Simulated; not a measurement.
# What HF and r²SCAN cost for LiBeB3H4

LiBeB3H4 has 9 atoms, and is taken here as neutral and with spin multiplicity 1. A run at the r²SCAN-D4/def2-SVP level (80 basis functions) needed 1.2 s, on 2 threads of an Arm Neoverse V2. Every run below took under ten seconds.

Neighbour distances include: B–B 1.48 Å, Be–B 2.08 Å, Li–B 2.10 to 2.42 Å, Li–Be 2.40 Å. Single points, computed with an electronic-structure code. Each one ran with 2 threads of an Arm Neoverse V2.

| Method | Basis | Energy (hartree) | Wall time | Notes |
| --- | --- | --- | --- | --- |
| r²SCAN-D4 | def2-SVP (80 functions) | −98.94627 | 1.2 s | no search from other starts |
| HF | STO-3G (29 functions) | −97.04772 | 0.10 s |  |

No cost ratio is given, since the runs differ in settings.

The r²SCAN-D4/def2-SVP run was launched with `dft run input.yaml --threads 2 --pin off --max-ram 4350MiB --events-out events.jsonl --progress --plain --runs-dir runs`.

Times are wall-clock times, each measured once on a shared host, where other jobs can slow it. The program was a development build of December 2026, and later builds may differ in speed. Unless noted, its times include a search for a lower state from other starts. Results belong to these settings; their convergence is not shown here.
